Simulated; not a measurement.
What HF and r²SCAN cost for GaGeHOF

GaGeHOF (SMILES [F][Ga].[OH][Ge]) has 5 atoms, and is taken here as neutral and with spin multiplicity 2. A run at the r²SCAN-D4/def2-SVP level (97 basis functions) needed 2.5 s, on 2 threads of an Intel Xeon 6975P-C (Granite Rapids).

Neighbour distances: Ga–F 1.86 Å, Ge–O 1.74 Å, O–H 0.96 Å. No bond of normal length joins GaF and GeHO, which come within 2.18 Å. Single points, computed with an electronic-structure code. Settings: unrestricted. Each one ran with 2 threads of an Intel Xeon 6975P-C (Granite Rapids).

Method     Basis                    Energy (hartree)  Wall time  Notes
r²SCAN-D4  def2-SVP (97 functions)  −4176.83169       2.5 s      no search from other starts
HF         STO-3G (47 functions)    −4125.14946       9.9 s

No cost ratio is given, since the runs differ in settings. ⟨S²⟩ of the unrestricted determinant reaches 1.80, against 0.75 for a pure spin state.

The r²SCAN-D4/def2-SVP run was launched with:
    dft run input.yaml --threads 2 --pin off --max-ram 4350MiB --events-out events.jsonl --progress --plain --runs-dir runs

Times are wall-clock times, each measured once on a host shared with other jobs, which makes it rough. The program was a development build of December 2026, and later builds may differ in speed. Unless noted, its times include a search for a lower state from other starts. The results hold for the settings shown, and need not be converged.
